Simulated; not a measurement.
# C3H2F3 at 11 levels of theory: results, times and hardware

C3H2F3 (SMILES F[C]=CC(F)F) has 8 atoms, and is taken here as neutral and with spin multiplicity 2. A run at the CCSD(T)/def2-TZVPP level (214 basis functions) needed 19 min, on 4 threads of an Arm Neoverse V1.

Neighbour distances: C–F 1.29 to 1.36 Å, C–C 1.31 to 1.48 Å, C–H 1.09 Å. Single points, computed with an electronic-structure code. Settings: unrestricted. Hardware for each run: 4 threads of an Arm Neoverse V1.

| Method | Basis | Energy (hartree) | Correlation energy (hartree) | Dipole (D) | Wall time | Notes |
| --- | --- | --- | --- | --- | --- | --- |
| LDA | def2-TZVPP (214 functions) | −412.15800 | – | – | 1.4 s |  |
| BLYP-D4 | def2-TZVPP (214 functions) | −415.06390 | – | – | 2.7 s |  |
| B97M-V | def2-TZVPP (214 functions) | −415.00696 | – | – | 13 s |  |
| r²SCAN-D4 | def2-TZVPP (214 functions) | −414.93003 | – | 1.44 | 6.5 s | also forces |
| HSE06-D4 | def2-TZVPP (214 functions) | −414.67833 | – | – | 4.1 s |  |
| PBE0-D4 | def2-TZVPP (214 functions) | −414.69666 | – | – | 3.9 s |  |
| ωB97X-V | def2-TZVPP (214 functions) | −414.97746 | – | – | 9.5 s |  |
| PBE-QIDH | def2-TZVPP (214 functions) | −414.63101 | – | – | 6.5 s | 6 frozen orbitals |
| MP2 | def2-QZVPP (402 functions) | −414.45721 | −1.27212 | – | 25 s | 6 frozen orbitals |
| RPA@PBE | def2-TZVPP (214 functions) | −414.91231 | −1.82480 | – | 6.0 s | 6 frozen orbitals |
| CCSD(T) | def2-TZVPP (214 functions) | −414.40989 | −1.24265 | – | 19 min | 6 frozen orbitals |

No ratio to LDA/def2-TZVPP is drawn for the higher levels, because of different settings or searches for a lower state. ⟨S²⟩ of the unrestricted determinant reaches 0.92, against 0.75 for a pure spin state.

The CCSD(T)/def2-TZVPP run was launched with `dft run in.yaml --threads 4 --pin off --events-out ev --progress --plain --max-ram 10444MiB`.

Times are wall-clock times, each measured once on a host shared with other jobs, which makes it rough. The times of the program are those of a development build of December 2026. Unless noted, its times include a search for a lower state from other starts. Results belong to these settings; their convergence is not shown here.
